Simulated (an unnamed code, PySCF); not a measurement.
# How long does PBE0 take for C5H5F3O?

C5H5F3O (SMILES C=CC(=CF)OC(F)F) has 14 atoms, and is taken here as neutral and with spin multiplicity 1. A TDDFT calculation at the PBE0/def2-SVPD level (232 basis functions) took 80 s in PySCF, on 1 thread of an Arm Neoverse N1.

Neighbour distances: C–F 1.34 to 1.36 Å, C–O 1.35 to 1.38 Å, C–C 1.33 to 1.46 Å, C–H 1.08 to 1.11 Å. Single points, run with the unnamed code. Each run used 4 threads of an Arm Neoverse V1.
- r²SCAN-D4 (def2-SVP, 151 functions; no search from other starts): energy −567.53236 hartree
- HF (STO-3G, 50 functions): energy −557.80832 hartree

Neighbour distances: C–F 1.34 to 1.36 Å, C–O 1.35 to 1.38 Å, C–C 1.33 to 1.46 Å, C–H 1.08 to 1.11 Å. TDDFT calculation with polarisability and fields on a grid, run with PySCF 2.14.0 (with in-house routines). Settings: def2-SVPD (232 functions); density fitting. PBE0 (6 singlets and 2 triplets) took 80 s on 1 thread of an Arm Neoverse N1. Result: lowest singlet excitation 5.59 eV, HOMO–LUMO gap 5.80 eV.

The r²SCAN-D4/def2-SVP run was launched with `dft run input.yaml --threads 4 --pin off --max-ram 7830MiB --events-out events.jsonl --progress --plain --runs-dir runs`.

Times are wall-clock times, each measured once on a shared host, where other jobs can slow it. The unnamed code was a development build of December 2026. Results belong to these settings; their convergence is not shown here.
